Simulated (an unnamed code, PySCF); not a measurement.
# How long does RPA@PBE take for Si5H12?

Si5H12 (SMILES [SiH3][SiH2][SiH2][SiH2][SiH3]) has 17 atoms, and is taken here as neutral and with spin multiplicity 1. A run at the RPA@PBE/def2-TZVPP level (378 basis functions) needed 15 s in the unnamed code, on 4 threads of an Arm Neoverse V1.

Neighbour distances: Si–Si 2.34 Å, Si–H 1.49 Å. Single points, run with the unnamed code. Hardware for each run: 4 threads of an Arm Neoverse V1.

| Method | Basis | Energy (hartree) | Correlation energy (hartree) | HOMO–LUMO gap (eV) | Dipole (D) | Wall time | Notes |
| --- | --- | --- | --- | --- | --- | --- | --- |
| LDA | def2-TZVPP (378 functions) | −1448.79613 | – | 5.56 | – | 6.0 s |  |
| revPBE-D4 | def2-TZVPP (378 functions) | −1454.45191 | – | 5.66 | – | 7.5 s |  |
| B97M-V | def2-TZVPP (378 functions) | −1454.34806 | – | 5.98 | – | 27 s |  |
| r²SCAN-D4 | def2-TZVPP (378 functions) | −1454.57680 | – | 6.06 | 0.09 | 14 s | also forces |
| HSE06-D4 | def2-TZVPP (378 functions) | −1454.07269 | – | 6.69 | – | 14 s |  |
| LC-ωPBE | def2-TZVPP (378 functions) | −1454.26024 | – | 12.03 | – | 12 s |  |
| PBE0-D4 | def2-TZVPP (378 functions) | −1454.10826 | – | 7.45 | – | 14 s |  |
| B2PLYP | def2-TZVPP (378 functions) | −1454.08443 | – | – | – | 20 s | 25 frozen orbitals |
| MP2 | def2-TZVPP (378 functions) | −1452.32772 | −0.63973 | – | – | 16 s | 25 frozen orbitals |
| RPA@PBE | def2-TZVPP (378 functions) | −1452.90542 | −1.30404 | – | – | 15 s | 25 frozen orbitals |
| CCSD(T) | def2-SVP (150 functions) | −1451.81446 | −0.63845 | – | – | 16 s | 25 frozen orbitals |

On like hardware and at like settings, B2PLYP/def2-TZVPP took about 3.3 times as long as LDA/def2-TZVPP, MP2/def2-TZVPP about 2.7 times and RPA@PBE/def2-TZVPP about 2.4 times. No ratio to LDA/def2-TZVPP is drawn for r²SCAN-D4/def2-TZVPP or CCSD(T)/def2-SVP, since the runs differ in settings.

Neighbour distances: Si–Si 2.34 Å, Si–H 1.49 Å. NMR calculations, run with PySCF 2.14.0 (with in-house routines). Settings: pcSseg-2 (383 functions); density fitting. Each run used 2 threads of an AMD EPYC 9R14 (Zen 4).

| Method | Mean H shielding (ppm) | HOMO–LUMO gap (eV) |
| --- | --- | --- |
| KT3 | 27.95 | 5.12 |
| B97-2 | 27.94 | 6.59 |

At the same numerical settings on the same kind of machine, B97-2 took about as long as KT3.

The RPA@PBE/def2-TZVPP run was launched with `dft run in.yaml --threads 4 --pin off --events-out ev --progress --plain --max-ram 11315MiB`.

Each time is the wall time of a single run on a shared host, where other jobs can slow it. The unnamed code was a development build of December 2026, and later builds may differ in speed. Unless noted, its times include a search for a lower state from other starts. The results hold for the settings shown, and need not be converged.
